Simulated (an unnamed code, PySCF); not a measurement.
The cost of calculations on C5H9NSe

C5H9NSe (SMILES NC1CC=C[Se]C1) has 16 atoms, and is taken here as neutral and with spin multiplicity 1. A run at the CCSD(T)/def2-SVP level (161 basis functions) took 62 s in the unnamed code, on 4 threads of an Arm Neoverse V2.

Neighbour distances include: C–Se 1.89 to 1.97 Å, C–N 1.45 Å, C–C 1.34 to 1.54 Å, N–H 1.02 Å. Single points, run with the unnamed code. Each run used 4 threads of an Arm Neoverse V2.

Method   Basis                       Energy (hartree)  Correlation energy (hartree)  Wall time  Notes
MP2      def2-TZVPP (360 functions)  −2650.25795       −1.32225                      13 s       15 frozen orbitals
CCSD(T)  def2-SVP (161 functions)    −2649.55151       −1.19061                      62 s       15 frozen orbitals

No ratio is drawn from the two times, since the runs differ in settings.

Another geometry was used too. Neighbour distances include: C–Se 1.89 to 1.96 Å, C–N 1.45 Å, C–C 1.33 to 1.54 Å, N–H 1.01 to 1.02 Å. TDDFT calculation with polarisability and fields on a grid, run with PySCF 2.14.0 (with in-house routines). Settings: def2-SVPD (233 functions); density fitting; PBE0 (6 singlets and 2 triplets). Result: lowest singlet excitation 4.53 eV, HOMO–LUMO gap 5.82 eV.

Another geometry was used too. Neighbour distances include: C–Se 1.89 to 1.97 Å, C–N 1.45 Å, C–C 1.33 to 1.54 Å, N–H 1.01 to 1.02 Å. Single point, computed with the unnamed code. Settings: def2-SVP (161 functions); no search from other starts. r²SCAN-D4 took 2.5 s on 4 threads of an Arm Neoverse V2. Result: energy −2651.60279 hartree.

The CCSD(T)/def2-SVP run was launched with:
    dft run input.yaml --threads 4 --pin off --max-ram 7830MiB --events-out events.jsonl --progress --plain --runs-dir runs

Each time is the wall time of a single run on a shared host, where other jobs can slow it. The unnamed code was a development build of December 2026, and later builds may differ in speed. Unless noted, its times include a search for a lower state from other starts. Results belong to these settings; their convergence is not shown here.
